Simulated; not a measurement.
# Te3 at 12 levels of theory: results, times and hardware

Te3 has 3 atoms, and is taken here with a charge of −2 and with spin multiplicity 1. A run at the CCSD(T)/def2-TZVPPD level (177 basis functions) finished in 23 s, on 4 threads of an Arm Neoverse V1, building on an earlier run. Every run below took under a minute.

Neighbour distances: Te–Te 2.83 Å. Single points, run with an electronic-structure code. Settings: no search from other starts. Each run used 4 threads of an Arm Neoverse V1.

| Method | Basis | Energy (hartree) | Correlation energy (hartree) | HOMO–LUMO gap (eV) | Wall time | Notes |
| --- | --- | --- | --- | --- | --- | --- |
| BLYP-D4 | def2-TZVPD (177 functions) | −804.02127 | – | 0.61 | 2.0 s | core potential; started from an earlier run |
| PBE-D4 | def2-TZVPD (177 functions) | −804.15159 | – | 0.67 | 2.2 s | core potential; started from an earlier run; also forces |
| B97M-V | def2-TZVPD (177 functions) | −804.11810 | – | 0.89 | 7.5 s | core potential; started from an earlier run |
| r²SCAN-D4 | def2-TZVPD (177 functions) | −804.47605 | – | 0.95 | 4.1 s | core potential; started from an earlier run |
| HF | STO-3G (81 functions) | −19641.18648 | – | 9.76 | 0.80 s |  |
| BHLYP-D4 | def2-TZVPD (177 functions) | −803.99332 | – | 2.97 | 4.1 s | core potential; started from an earlier run |
| PBE0-D4 | def2-TZVPD (177 functions) | −804.19757 | – | 1.92 | 3.1 s | core potential; started from an earlier run |
| ωB97X-V | def2-TZVPD (177 functions) | −804.09837 | – | 4.77 | 8.0 s | core potential; started from an earlier run |
| PBE-QIDH | def2-TZVPD (177 functions) | −803.69937 | – | – | 6.0 s | 12 frozen orbitals; core potential; started from an earlier run |
| MP2 | def2-TZVPD (177 functions) | −802.45159 | −1.39435 | – | 3.5 s | 12 frozen orbitals; core potential; started from an earlier run |
| RPA@PBE | def2-TZVPD (177 functions) | −802.76793 | −1.75624 | – | 6.5 s | 12 frozen orbitals; core potential; started from an earlier run |
| CCSD(T) | def2-TZVPPD (177 functions) | −802.41239 | −1.35515 | – | 23 s | 12 frozen orbitals; core potential; started from an earlier run |

No ratio to PBE-D4/def2-TZVPD is drawn for the higher levels, since the runs differ in settings. The highest filled level lies above zero in at least one run, where the extra charge is then held only by the finite basis.

The CCSD(T)/def2-TZVPPD run was launched with `dft run in.yaml --threads 4 --pin off --events-out ev --progress --plain --max-ram 3916MiB`.

Each time is the wall time of a single run on a shared host, where other jobs can slow it. The times of the program are those of a development build of December 2026. The results hold for the settings shown, and need not be converged.
